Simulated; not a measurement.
Timings for AlSi5: PBE, CCSD(T) and more

AlSi5 has 6 atoms, and is taken here as neutral and with spin multiplicity 2. A run at the CCSD(T)/def2-TZVP level (222 basis functions) needed 7.2 min, on 4 threads of an AMD EPYC 9B14, building on an earlier run.

Neighbour distances: Si–Si 2.26 to 2.51 Å, Al–Si 2.49 to 2.58 Å. Single points, computed with an electronic-structure code. Settings: def2-TZVP (222 functions); unrestricted; no search from other starts; started from an earlier run. Hardware for each run: 4 threads of an AMD EPYC 9B14.

Method      Energy (hartree)  Correlation energy (hartree)  Dipole (D)  Wall time  Notes
PBE-D4      −1689.02607       –                             0.64        4.1 s      also forces
r²SCAN-D4   −1689.70121       –                             –           11 s
B3LYP-D4    −1689.96110       –                             –           8.0 s
PBE0-D4     −1689.14936       –                             –           8.5 s
r²SCAN0-D4  −1689.66189       –                             –           29 s
B2PLYP      −1689.11951       –                             –           12 s       30 frozen orbitals
RPA@PBE     −1687.43094       −1.05297                      –           6.0 s      30 frozen orbitals
CCSD(T)     −1687.15610       −0.69120                      –           7.2 min    30 frozen orbitals

No ratio to PBE-D4 is drawn for the higher levels, since the runs differ in settings. ⟨S²⟩ of the unrestricted determinant reaches 1.57, against 0.75 for a pure spin state. The T1 diagnostic reaches 0.064, so coupled cluster is less dependable here than usual.

The CCSD(T) run was launched with:
    dft run in.yaml --threads 4 --pin off --events-out ev --progress --plain --max-ram 4787MiB

Each time is the wall time of a single run on a host shared with other jobs, which makes it rough. The program was a development build of December 2026, and later builds may differ in speed. The results hold for the settings shown, and need not be converged.
